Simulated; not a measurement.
# CH4SiSn: results and run times by method

CH4SiSn (SMILES C[SiH]=[Sn]) has 7 atoms, and is taken here as neutral and with spin multiplicity 3, which need not be its ground state. A run at the CCSD(T)/def2-TZVP level (142 basis functions) needed 4.5 min, on 1 thread of an Intel Xeon at 2.5 GHz (Skylake/Cascade Lake).

Neighbour distances: Sn–Si 2.45 Å, Si–C 1.92 Å, Si–H 1.49 Å, C–H 1.09 Å. Single points, run with an electronic-structure code. Settings: unrestricted. Hardware for each run: 1 thread of an Intel Xeon at 2.5 GHz (Skylake/Cascade Lake).
- r²SCAN-D4 (def2-SVP, 78 functions; no search from other starts; core potential): 5.7 s; energy −544.16252 hartree
- HF (STO-3G, 45 functions): 6.6 s; energy −6288.54459 hartree

No ratio is drawn from the two times, since the runs differ in settings.

Another geometry was used too. Neighbour distances: Sn–Si 2.55 Å, Si–C 1.89 Å, Si–H 1.51 Å, C–H 1.10 Å. Single point, run with an electronic-structure code. Settings: def2-TZVP (142 functions); unrestricted; core potential. CCSD(T) (10 frozen orbitals) took 4.5 min on 1 thread of an Intel Xeon at 2.5 GHz (Skylake/Cascade Lake). Result: energy −543.08714 hartree, correlation energy −0.60794 hartree.

Another geometry was used too. Neighbour distances: Sn–Si 2.45 Å, Si–C 1.89 Å, Si–H 1.50 Å, C–H 1.10 Å. Single point, run with an electronic-structure code. Settings: def2-TZVPD (172 functions); unrestricted; core potential. PBE0 took 24 s on 1 thread of an Intel Xeon at 2.5 GHz (Skylake/Cascade Lake). Result: energy −544.11988 hartree.

The CCSD(T)/def2-TZVP run was launched with `dft run input.yaml --threads 1 --pin off --max-ram 2610MiB --events-out events.jsonl --progress --plain --runs-dir runs`.

Times are wall-clock times, each measured once on a shared host, where other jobs can slow it. The times of the program are those of a development build of December 2026. Unless noted, its times include a search for a lower state from other starts. The results hold for the settings shown, and need not be converged.
